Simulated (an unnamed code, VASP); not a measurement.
# The cost of calculations on Li3SbN2

The system is a crystal of composition Li3SbN2. A relaxation of cell and atoms at the r²SCAN+rVV10 level (6 atoms, 8×8×4 k mesh) took 54 min in VASP, with 1 MPI rank on an Intel Xeon.

Starting cell: 6 atoms, space group P4/mmm, edges of 3.039, 3.039 and 7.747 Å, angles of 90°, 11.92 Å³ per atom. Relaxation of cell and atoms, run with VASP 6.6.1. Settings: plane waves to 830 eV with PAW (Li_sv, N, Sb); an 8×8×4 k mesh; no spin polarisation. r²SCAN+rVV10 took 54 min with 1 MPI rank on an Intel Xeon. Result: relaxed volume 11.89 Å³/atom, no gap.

The time of r²SCAN+rVV10 includes a first relaxation with PBE, which took 4.5 min.

Starting cell: 6 atoms, space group P4/mmm, edges of 2.935, 2.935 and 8.995 Å, angles of 90°, 12.91 Å³ per atom. Relaxation of cell and atoms, run with the unnamed code. Settings: plane waves to 420 eV with PAW; an 8×8×2 k mesh; no spin polarisation. PBEsol result: relaxed volume 11.92 Å³/atom, no gap.

Each step of the r²SCAN+rVV10 run was launched with `mpirun -np 1 vasp_std > vasp.out`.

Times are wall-clock times, each measured once on a shared host, where other jobs can slow it. Results belong to these settings; their convergence is not shown here.
